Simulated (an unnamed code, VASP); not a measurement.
# BC4NH12 at 2 levels of theory: results, times and hardware

The system is a periodic cell of composition BC4NH12. A relaxation of cell and atoms at the r²SCAN level (36 atoms, 4×4×2 k mesh) finished in 1.8 min in the unnamed code, on 8 threads of an AMD EPYC 7R43 (Zen 3).

Starting cell: 36 atoms, space group P-1, edges of 5.354, 5.464 and 9.690 Å, angles of 81.6°, 85.3° and 75.5°, 7.53 Å³ per atom. Relaxation of cell and atoms, computed with the unnamed code. Further output: fields on a grid. Settings: plane waves to 500 eV with PAW; a 4×4×2 k mesh; no spin polarisation. r²SCAN took 1.8 min on 8 threads of an AMD EPYC 7R43 (Zen 3). Result: relaxed volume 7.86 Å³/atom, gap 5.82 eV.

The cell is the same as at the start above. Single point with forces and stress, computed with VASP 6.6.1. Settings: plane waves to 520 eV with PAW (B, C, H, N); a 4×4×2 k mesh; no spin polarisation; PBE-D3(BJ). Result: gap 5.46 eV, pressure −0.1 GPa, largest force 0.042 eV/Å.

The r²SCAN run was launched with `dft run input.yaml --threads 8 --pin off --max-ram 16384MiB --backend cpu --events-out ev --progress --plain --runs-dir out`.

Times are wall-clock times, each measured once on a host shared with other jobs, which makes it rough. The unnamed code was a development build of December 2026, and later builds may differ in speed. Gaps are read on the k mesh, which can miss the band edges. The results hold for the settings shown, and need not be converged.
